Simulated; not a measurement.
# C12H10Fe at 6 levels of theory: results, times and hardware

C12H10Fe has 23 atoms, and is taken here with a charge of +2 and with spin multiplicity 1. A run at the B2PLYP/def2-TZVP level (477 basis functions) finished in 4.8 s, on one NVIDIA H100 GPU and 2 threads of an AMD EPYC 7R13 (Zen 3), building on an earlier run. Every run below took under ten seconds.

Neighbour distances: Fe–C 2.06 to 2.15 Å, C–C 1.23 to 1.45 Å, C–H 1.08 to 1.10 Å. Single points, run with an electronic-structure code. Settings: def2-TZVP (477 functions); no search from other starts; density fitting. Hardware for each run: one NVIDIA H100 GPU and 2 threads of an AMD EPYC 7R13 (Zen 3).

| Method | Energy (hartree) | HOMO–LUMO gap (eV) | Wall time | Notes |
| --- | --- | --- | --- | --- |
| PBE-D4 | −1725.64728 | – | 3.1 s | started from an earlier run |
| r²SCAN-D4 | −1726.15443 | – | 3.7 s | started from an earlier run |
| BHLYP-D4 | −1726.02440 | 4.20 | 3.5 s | started from an earlier run |
| PBE0-D4 | −1725.62750 | 1.77 | 5.5 s |  |
| ωB97X-V | −1726.10701 | 5.77 | 8.0 s | started from an earlier run |
| B2PLYP | −1725.80388 | – | 4.8 s | 17 frozen orbitals; started from an earlier run |

No ratio to PBE-D4 is drawn for the higher levels, because of different settings or a start from an earlier run.

The B2PLYP run was launched with `dft run in.yaml --threads 2 --pin off --events-out ev --progress --plain --max-ram 22528MiB --backend cuda --devices 0, --max-vram 18GiB`.

Times are wall-clock times, each measured once on a shared host, where other jobs can slow it. Other jobs may have used the GPU too. The program was a development build of December 2026, and later builds may differ in speed. Results belong to these settings; their convergence is not shown here.
